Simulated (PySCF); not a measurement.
# The cost of calculations on C5H5Nd

C5H5Nd has 11 atoms, and is taken here with a charge of +1 and with spin multiplicity 1. A run at the CAM-B3LYP level (126 basis functions) finished in 12 s in PySCF, on 2 threads of an Arm Neoverse V1, building on an earlier run. Every run below took under a minute.

Neighbour distances: Nd–C 2.75 Å, C–C 1.42 Å, C–H 1.09 Å. Single points with forces, computed with PySCF 2.14.0. Settings: Nd lcecp-0-SVP with ECP50, C def2-SVP, H def2-SVP (126 functions); density fitting; 4 f electrons in the core, outside the multiplicity; started from an earlier run. Hardware for each run: 2 threads of an Arm Neoverse V1.

| Method | Energy (hartree) | HOMO–LUMO gap (eV) | Wall time |
| --- | --- | --- | --- |
| CAM-B3LYP | −220.84905 | 6.47 | 12 s |
| TPSSh | −221.03163 | 4.00 | 13 s |

No ratio is drawn from the two times, because of a start from an earlier run.

The CAM-B3LYP run was launched with `OMP_NUM_THREADS=2 python run.py`.

Times are wall-clock times, each measured once on a host shared with other jobs, which makes it rough. Results belong to these settings; their convergence is not shown here.
